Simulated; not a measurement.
YN at 2 levels of theory: results, times and hardware

The system is a crystal of composition YN. A relaxation of cell and atoms at the r²SCAN+rVV10 level (4 atoms, 8×8×6 k mesh) finished in 74 s, on 2 threads of an Arm Neoverse V2.

Starting cell: 4 atoms, space group Cmcm, edges of 5.695, 5.695 and 3.432 Å, angles of 90°, 90° and 146.2°, 15.50 Å³ per atom. Relaxation of cell and atoms, computed with an electronic-structure code. Settings: plane waves to 500 eV with PAW; an 8×8×6 k mesh; no spin polarisation. r²SCAN+rVV10 took 74 s on 2 threads of an Arm Neoverse V2. Result: relaxed volume 15.60 Å³/atom, gap 0.78 eV.

Starting cell: 8 atoms, space group P1, edges of 5.731, 5.702 and 6.804 Å, angles of 89.3°, 90.3° and 146.1°, 15.50 Å³ per atom. Relaxation of cell and atoms, computed with an electronic-structure code. Settings: plane waves to 420 eV with PAW; a 6×6×4 k mesh; no spin polarisation. PBEsol took 3.1 min on 2 threads of an Arm Neoverse V2. Result: relaxed volume 14.32 Å³/atom, gap 0.08 eV.

The r²SCAN+rVV10 run was launched with:
    dft run input.yaml --threads 2 --pin off --max-ram 2211MiB --backend cpu --events-out ev --progress --plain --runs-dir out

Times are wall-clock times, each measured once on a host shared with other jobs, which makes it rough. The program was a development build of December 2026, and later builds may differ in speed. Gaps are read on the k mesh, which can miss the band edges. The results hold for the settings shown, and need not be converged.
